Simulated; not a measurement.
# BSiHF at 2 levels of theory: results, times and hardware

BSiHF (SMILES FB[Si]) has 4 atoms, and is taken here as neutral and with spin multiplicity 2. A run at the r²SCAN-D4/def2-SVP level (51 basis functions) took 5.1 s, on 1 thread of an AMD EPYC (Zen 3).

Neighbour distances: B–Si 1.93 Å, B–F 1.36 Å, B–H 1.19 Å. Single points, run with an electronic-structure code. Settings: unrestricted. Each one ran with 1 thread of an AMD EPYC (Zen 3).

| Method | Basis | Energy (hartree) | Wall time | Notes |
| --- | --- | --- | --- | --- |
| r²SCAN-D4 | def2-SVP (51 functions) | −414.44373 | 5.1 s | no search from other starts |
| HF | STO-3G (20 functions) | −408.53183 | 0.93 s |  |

No cost ratio is given, since the runs differ in settings.

The r²SCAN-D4/def2-SVP run was launched with `dft run input.yaml --threads 1 --pin off --max-ram 2610MiB --events-out events.jsonl --progress --plain --runs-dir runs`.

Times are wall-clock times, each measured once on a host shared with other jobs, which makes it rough. The program was a development build of December 2026, and later builds may differ in speed. Unless noted, its times include a search for a lower state from other starts. The results hold for the settings shown, and need not be converged.
